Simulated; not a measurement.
# Ga2H4O5 at 6 levels of theory: results, times and hardware

Ga2H4O5 has 11 atoms, and is taken here as neutral and with spin multiplicity 1. A run at the CCSD(T)/def2-SVP level (154 basis functions) took 57 s, on 4 threads of an Arm Neoverse V2, building on an earlier run. Every run below took under a minute.

Neighbour distances: Ga–O 1.76 to 1.98 Å, O–O 1.56 Å, Ga–H 1.54 Å, O–H 0.96 to 0.98 Å. Single points, run with an electronic-structure code. Settings: no search from other starts; started from an earlier run. Each one ran with 4 threads of an Arm Neoverse V2.
- PBE-D4 (def2-TZVP, 275 functions; also forces): 4.0 s; energy −4227.51001 hartree, HOMO–LUMO gap 3.56 eV, dipole 4.20 D
- revPBE-D4 (def2-TZVP, 275 functions): 3.3 s; energy −4228.08867 hartree, HOMO–LUMO gap 3.62 eV
- B97M-V (def2-TZVP, 275 functions): 13 s; energy −4227.61528 hartree, HOMO–LUMO gap 4.61 eV
- r²SCAN-D4 (def2-TZVP, 275 functions): 7.0 s; energy −4228.27946 hartree, HOMO–LUMO gap 4.25 eV
- PBE0-D4 (def2-TZVP, 275 functions): 7.0 s; energy −4227.56812 hartree, HOMO–LUMO gap 6.79 eV
- CCSD(T) (def2-SVP, 154 functions; 23 frozen orbitals): 57 s; energy −4223.79221 hartree, correlation energy −1.41230 hartree

No ratio to PBE-D4/def2-TZVP is drawn for the higher levels, since the runs differ in settings.

The CCSD(T)/def2-SVP run was launched with `dft run in.yaml --threads 4 --pin off --events-out ev --progress --plain --max-ram 4787MiB`.

Times are wall-clock times, each measured once on a shared host, where other jobs can slow it. The program was a development build of December 2026, and later builds may differ in speed. The results hold for the settings shown, and need not be converged.
